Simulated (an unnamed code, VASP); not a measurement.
# CeSi2: results and run times by method

The system is a crystal of composition CeSi2. A run at the r²SCAN level (6 atoms, 5×5×5 k mesh) finished in 11 min in VASP, with 1 MPI rank on a virtual AMD Turin.

Cell: 6 atoms, space group I4_1/amd, edges of 4.179, 4.179 and 7.499 Å, angles of 73.8°, 73.8° and 90°, 20.07 Å³ per atom. Single point with forces and stress, computed with VASP 6.6.1. Settings: plane waves to 520 eV with PAW (Ce, Si); a 5×5×5 k mesh; no spin polarisation. r²SCAN took 11 min with 1 MPI rank on a virtual AMD Turin. Result: no gap, pressure −1.0 GPa, largest force 0.108 eV/Å.

The time of r²SCAN includes a first step with PBE, which took 1.7 min. A busy host probably lengthened the run of r²SCAN.

Another cell: 6 atoms, space group I4_1/amd, edges of 7.518 Å, angles of 147.9°, 147.9° and 46°, 19.92 Å³ per atom. Single point with forces, stress and fields on a grid, computed with the unnamed code. Settings: plane waves to 420 eV with PAW; a 5×5×7 k mesh; no spin polarisation; PBE. Result: no gap, pressure 0.1 GPa, largest force 0.292 eV/Å.

Each step of the r²SCAN run was launched with `mpirun -np 1 vasp_std > vasp.out`.

Each time is the wall time of a single run on a host shared with other jobs, which makes it rough. The unnamed code was a development build of December 2026. The results hold for the settings shown, and need not be converged.
